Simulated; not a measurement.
# LiHF at 2 levels of theory: results, times and hardware

LiHF has 3 atoms, and is taken here as neutral and with spin multiplicity 2. A run at the CCSD(T)/def2-TZVPD level (65 basis functions) took 11 s, on 1 thread of an Arm Neoverse V1. Every run below took under a minute.

Neighbour distances: Li–F 1.57 Å. No bond of normal length joins H and LiF, which come within 2.00 Å. Single point with forces, run with an electronic-structure code. Settings: def2-TZVPD (65 functions); unrestricted. CCSD(T) took 11 s on 1 thread of an Arm Neoverse V1. Result: energy −107.80590 hartree, correlation energy −0.31997 hartree.

Another geometry was used too. Neighbour distances: Li–F 2.19 Å. No bond of normal length joins H and LiF, which come within 3.11 Å. Single point with forces, computed with an electronic-structure code. Settings: aug-cc-pVTZ (115 functions); unrestricted. HF took 0.67 s on 1 thread of an Arm Neoverse V2. Result: energy −107.43521 hartree, dipole 9.43 D.

The CCSD(T)/def2-TZVPD run was launched with `dft run input.yaml --threads 1 --pin off --max-ram 2560MiB --backend cpu --events-out ev --progress --plain --runs-dir out`.

Each time is the wall time of a single run on a host shared with other jobs, which makes it rough. The times of the program are those of a development build of December 2026. Unless noted, its times include a search for a lower state from other starts. Results belong to these settings; their convergence is not shown here.
